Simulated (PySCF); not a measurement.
# How long does PBE0 take for C6H11N?

C6H11N (SMILES C=C(C)CN=CC) has 18 atoms, and is taken here as neutral and with spin multiplicity 1. A TDDFT calculation at the PBE0/def2-SVPD level (228 basis functions) took 35 s in PySCF, on 1 thread of an Arm Neoverse V1. Every run below took under a minute.

Neighbour distances: C–N 1.25 to 1.44 Å, C–C 1.32 to 1.51 Å, C–H 1.08 to 1.10 Å. TDDFT calculations with polarisability, run with PySCF 2.14.0 (with in-house routines). Settings: density fitting. Each one ran with 1 thread of an Arm Neoverse V1.

| Method | Basis | Lowest singlet excitation (eV) | HOMO–LUMO gap (eV) | Wall time | Notes |
| --- | --- | --- | --- | --- | --- |
| PW91 | IGLO-II (220 functions) | 4.49 | 4.22 | 24 s | 3 singlets; Tamm–Dancoff |
| PBE0 | def2-SVPD (228 functions) | 4.83 | 6.68 | 35 s | 6 singlets and 2 triplets |

No ratio is drawn from the two times, since the runs differ in settings.

Times are wall-clock times, each measured once on a host shared with other jobs, which makes it rough. The results hold for the settings shown, and need not be converged.
